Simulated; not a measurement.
# What PBE and CCSD(T) cost for Sn2F4

Sn2F4 has 6 atoms, and is taken here with a charge of +1 and with spin multiplicity 2. A run at the CCSD(T)/def2-SVP level (108 basis functions) took 23 s, on 4 threads of an AMD EPYC 9R45 (Zen 5), building on an earlier run.

Neighbour distances: Sn–Sn 3.45 Å, Sn–F 1.95 to 2.15 Å. Single points, run with an electronic-structure code. Settings: unrestricted; no search from other starts; core potential. Hardware for each run: 4 threads of an AMD EPYC 9R45 (Zen 5).

| Method | Basis | Energy (hartree) | Correlation energy (hartree) | Wall time | Notes |
| --- | --- | --- | --- | --- | --- |
| PBE-D4 | def2-TZVP (224 functions) | −827.67653 | – | 1.2 s | started from an earlier run |
| r²SCAN-D4 | def2-TZVP (224 functions) | −828.03781 | – | 2.4 s | started from an earlier run |
| PBE0-D4 | def2-TZVP (224 functions) | −827.65569 | – | 2.6 s |  |
| CCSD(T) | def2-SVP (108 functions) | −824.93512 | −0.96801 | 23 s | 12 frozen orbitals; started from an earlier run |

No ratio to PBE-D4/def2-TZVP is drawn for r²SCAN-D4/def2-TZVP, PBE0-D4/def2-TZVP or CCSD(T)/def2-SVP, because of different settings or a start from an earlier run.

The CCSD(T)/def2-SVP run was launched with `dft run in.yaml --threads 4 --pin off --events-out ev --progress --plain --max-ram 4787MiB`.

Times are wall-clock times, each measured once on a shared host, where other jobs can slow it. The times of the program are those of a development build of December 2026. The results hold for the settings shown, and need not be converged.
